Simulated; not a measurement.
# How long does RPA@PBE take for Rh3?

Rh3 has 3 atoms, and is taken here with a charge of +1 and with spin multiplicity 5, which need not be its ground state. A run at the RPA@PBE/def2-TZVP level (120 basis functions) needed 14 s, on 4 threads of an Arm Neoverse V2, building on an earlier run. Every run below took under five minutes.

Neighbour distances: Rh–Rh 2.50 to 2.67 Å. Single points, run with an electronic-structure code. Settings: unrestricted; no search from other starts. Each one ran with 4 threads of an Arm Neoverse V2.

| Method | Basis | Energy (hartree) | Correlation energy (hartree) | Wall time | Notes |
| --- | --- | --- | --- | --- | --- |
| PBE-D4 | def2-TZVP (120 functions) | −331.46896 | – | 12 s | core potential; started from an earlier run |
| B97M-V | def2-TZVP (120 functions) | −331.34895 | – | 56 s | core potential; started from an earlier run |
| r²SCAN-D4 | def2-TZVP (120 functions) | −331.49570 | – | 38 s | core potential; started from an earlier run |
| HF | STO-3G (81 functions) | −13919.16692 | – | 12 s |  |
| HSE06-D4 | def2-TZVP (120 functions) | −331.33035 | – | 14 s | core potential; started from an earlier run |
| LC-ωPBE | def2-TZVP (120 functions) | −331.37842 | – | 22 s | core potential; started from an earlier run |
| ωB97M-V | def2-TZVP (120 functions) | −331.10021 | – | 85 s | core potential; started from an earlier run |
| PBE-QIDH | def2-TZVP (120 functions) | −330.94319 | – | 41 s | no frozen orbitals; core potential; started from an earlier run |
| RPA@PBE | def2-TZVP (120 functions) | −330.71441 | −2.05026 | 14 s | no frozen orbitals; core potential; started from an earlier run |

No ratio to PBE-D4/def2-TZVP is drawn for the higher levels, because of a start from an earlier run. ⟨S²⟩ of the unrestricted determinant reaches 9.76, against 6.00 for a pure spin state.

The RPA@PBE/def2-TZVP run was launched with `dft run in.yaml --threads 4 --pin off --events-out ev --progress --plain --max-ram 3916MiB`.

Each time is the wall time of a single run on a host shared with other jobs, which makes it rough. The program was a development build of December 2026, and later builds may differ in speed. Results belong to these settings; their convergence is not shown here.
